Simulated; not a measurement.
# The cost of calculations on LiBSi2H3Br

LiBSi2H3Br has 8 atoms, and is taken here as neutral and with spin multiplicity 1. A run at the r²SCAN-D4/def2-SVP level (106 basis functions) took 2.3 s, on 2 threads of an Arm Neoverse V2. Every run below took under ten seconds.

Neighbour distances include: Li–Br 2.32 Å, B–Si 1.88 Å, Li–Si 2.54 Å, Si–H 1.47 to 1.48 Å. Single points, computed with an electronic-structure code. Each one ran with 2 threads of an Arm Neoverse V2.
- r²SCAN-D4 (def2-SVP, 106 functions; no search from other starts): 2.3 s; energy −3186.68840 hartree
- HF (STO-3G, 49 functions): 0.28 s; energy −3149.28069 hartree

No cost ratio is given, since the runs differ in settings.

The r²SCAN-D4/def2-SVP run was launched with `dft run input.yaml --threads 2 --pin off --max-ram 4350MiB --events-out events.jsonl --progress --plain --runs-dir runs`.

Each time is the wall time of a single run on a host shared with other jobs, which makes it rough. The times of the program are those of a development build of December 2026. Unless noted, its times include a search for a lower state from other starts. Results belong to these settings; their convergence is not shown here.
